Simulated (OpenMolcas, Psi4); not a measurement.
# What PBE and CCSD cost for B2Cl4

B2Cl4 (SMILES ClB(Cl)B(Cl)Cl) has 6 atoms, and is taken here as neutral and with spin multiplicity 3, which need not be its ground state. A run at the CCSD/cc-pVDZ level (100 basis functions) finished in 3.3 min in Psi4, on 1 thread of an AMD EPYC 7R43 (Zen 3).

Neighbour distances: B–Cl 1.74 Å, B–B 1.68 Å. Single points, run with Psi4 1.11. Settings: unrestricted.

| Method | Basis | Energy (hartree) | Correlation energy (hartree) | Wall time | Hardware | Notes |
| --- | --- | --- | --- | --- | --- | --- |
| PBE | cc-pVDZ (100 functions) | −1889.70058 | – | 83 s | 1 thread, Intel Xeon Platinum 8259CL (Cascade Lake) |  |
| r²SCAN | cc-pVDZ (100 functions) | −1890.37836 | – | 1.9 min | 1 thread, AMD EPYC 7R43 (Zen 3) |  |
| HF | cc-pVDZ (100 functions) | −1887.35585 | – | 1.7 min | 1 thread, AMD EPYC 7R43 (Zen 3) | also forces |
| B3LYP | 6-31G* (100 functions) | −1890.46963 | – | 27 s | 1 thread, Intel Xeon 6975P-C (Granite Rapids) | also forces |
| HSE06 | cc-pVDZ (100 functions) | −1889.92708 | – | 66 s | 1 thread, Intel Xeon 6975P-C (Granite Rapids) |  |
| PBE0 | cc-pVDZ (100 functions) | −1889.84963 | – | 45 s | 1 thread, AMD EPYC 7R43 (Zen 3) |  |
| DSD-PBEP86 | cc-pVDZ (100 functions) | −1889.01993 | – | 36 s | 1 thread, Intel Xeon 6975P-C (Granite Rapids) | 22 frozen orbitals; density fitting for correlation |
| MP2 | cc-pVDZ (100 functions) | −1888.05981 | −0.70395 | 65 s | 1 thread, AMD EPYC 7R43 (Zen 3) | 22 frozen orbitals |
| MP3 | cc-pVDZ (100 functions) | −1888.10422 | −0.74836 | 55 s | 1 thread, Intel Xeon 6975P-C (Granite Rapids) | 22 frozen orbitals |
| CCSD | cc-pVDZ (100 functions) | −1888.10982 | −0.75396 | 3.3 min | 1 thread, AMD EPYC 7R43 (Zen 3) | 22 frozen orbitals |

With matching settings and hardware, CCSD/cc-pVDZ took about 3.0 times as long as MP2/cc-pVDZ. No ratio to MP2/cc-pVDZ is drawn for MP3/cc-pVDZ, since the runs differ in hardware. MP2/cc-pVDZ gives 93 % of the correlation energy of CCSD/cc-pVDZ.

The geometry is the same as above. Single points, computed with OpenMolcas 26.06. Settings: cc-pVDZ (100 functions); unrestricted. Each run used 1 thread of an Arm Neoverse V1.

| Method | Energy (hartree) |
| --- | --- |
| PBE | −1889.70058 |
| r²SCAN | −1890.37857 |
| HF | −1887.35585 |
| PBE0 | −1889.84963 |

The CCSD/cc-pVDZ run was launched with `python calc.py`.

Times are wall-clock times, each measured once on a host shared with other jobs, which makes it rough. The results hold for the settings shown, and need not be converged.
